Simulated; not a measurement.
# The cost of calculations on C2InO2

C2InO2 has 5 atoms, and is taken here as neutral and with spin multiplicity 2. A run at the r²SCAN-D4/def2-SVP level (82 basis functions) finished in 5.4 s, on 1 thread of an Arm Neoverse V1. Every run below took under ten seconds.

Neighbour distances: In–O 2.44 to 2.56 Å, In–C 2.46 to 2.72 Å, C–O 1.22 to 1.49 Å, C–C 1.36 Å. Single points, computed with an electronic-structure code. Settings: unrestricted. Hardware for each run: 1 thread of an Arm Neoverse V1.

| Method | Basis | Energy (hartree) | Wall time | Notes |
| --- | --- | --- | --- | --- |
| r²SCAN-D4 | def2-SVP (82 functions) | −416.43986 | 5.4 s | no search from other starts; core potential |
| HF | STO-3G (47 functions) | −5905.15699 | 4.2 s |  |

No cost ratio is given, since the runs differ in settings.

The r²SCAN-D4/def2-SVP run was launched with `dft run input.yaml --threads 1 --pin off --max-ram 2610MiB --events-out events.jsonl --progress --plain --runs-dir runs`.

Times are wall-clock times, each measured once on a host shared with other jobs, which makes it rough. The program was a development build of December 2026, and later builds may differ in speed. Unless noted, its times include a search for a lower state from other starts. The results hold for the settings shown, and need not be converged.
